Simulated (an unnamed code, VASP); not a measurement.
# Si62Sb: results and run times by method

The system is a supercell of composition Si62Sb with a charge of −1 per cell. A run at the HSE06 level (63 atoms, 1×1×1 shifted k mesh) finished in 26 s in the unnamed code, on one NVIDIA H100 GPU and 4 threads of an AMD EPYC 7R13 (Zen 3).

Cell: 63 atoms, edges of 10.866 Å, angles of 90°, 20.36 Å³ per atom. Single point with forces, populations, fields on a grid and analysis of states, computed with the unnamed code. Settings: plane waves to 420 eV with PAW; a 1×1×1 shifted k mesh; no spin polarisation; symmetry off. HSE06 took 26 s on one NVIDIA H100 GPU and 4 threads of an AMD EPYC 7R13 (Zen 3). Result: largest force 0.120 eV/Å.

At one k point in this cell, the results of HSE06 may be off.

Another structure of this composition, at the start: 63 atoms, edges of 10.860 Å, angles of 90°, 20.33 Å³ per atom. Relaxation of the atoms, computed with VASP 6.6.1. Settings: plane waves to 520 eV with PAW (Sb, Si); a 1×1×1 k mesh; no spin polarisation; PBE-D3(BJ). Result: no gap.

The HSE06 run was launched with `dft run in.yaml --threads 4 --pin off --max-ram 42750MiB --runs-dir r --events-out ev --progress --plain --backend cuda --devices 0, --max-vram 37GiB`.

Times are wall-clock times, each measured once on a shared host, where other jobs can slow it. Other jobs may have used the GPU too. The unnamed code was a development build of December 2026, and later builds may differ in speed. The 1×1×1 mesh is coarse, and a denser one would cost more. Results belong to these settings; their convergence is not shown here.
